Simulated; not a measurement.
# What PBE and PBE0 cost for Mo2S2

Mo2S2 has 4 atoms, and is taken here as neutral and with spin multiplicity 3, which need not be its ground state. A run at the PBE0-D4/def2-TZVP level (154 basis functions) took 9.5 s, on 4 threads of an Arm Neoverse V2. Every run below took under ten seconds.

Neighbour distances: Mo–Mo 2.54 Å, Mo–S 2.23 to 2.36 Å. Single points, computed with an electronic-structure code. Settings: def2-TZVP (154 functions); unrestricted; no search from other starts; core potential. Each one ran with 4 threads of an Arm Neoverse V2.
- PBE-D4 (started from an earlier run): 3.4 s; energy −932.60996 hartree
- r²SCAN-D4 (started from an earlier run): 9.5 s; energy −932.90035 hartree
- PBE0-D4: 9.5 s; energy −932.57516 hartree

No ratio to PBE-D4 is drawn for r²SCAN-D4 or PBE0-D4, because of different settings or a start from an earlier run. ⟨S²⟩ of the unrestricted determinant reaches 3.98, against 2.00 for a pure spin state.

The PBE0-D4 run was launched with `dft run in.yaml --threads 4 --pin off --events-out ev --progress --plain --max-ram 3916MiB`.

Each time is the wall time of a single run on a host shared with other jobs, which makes it rough. The times of the program are those of a development build of December 2026. Results belong to these settings; their convergence is not shown here.
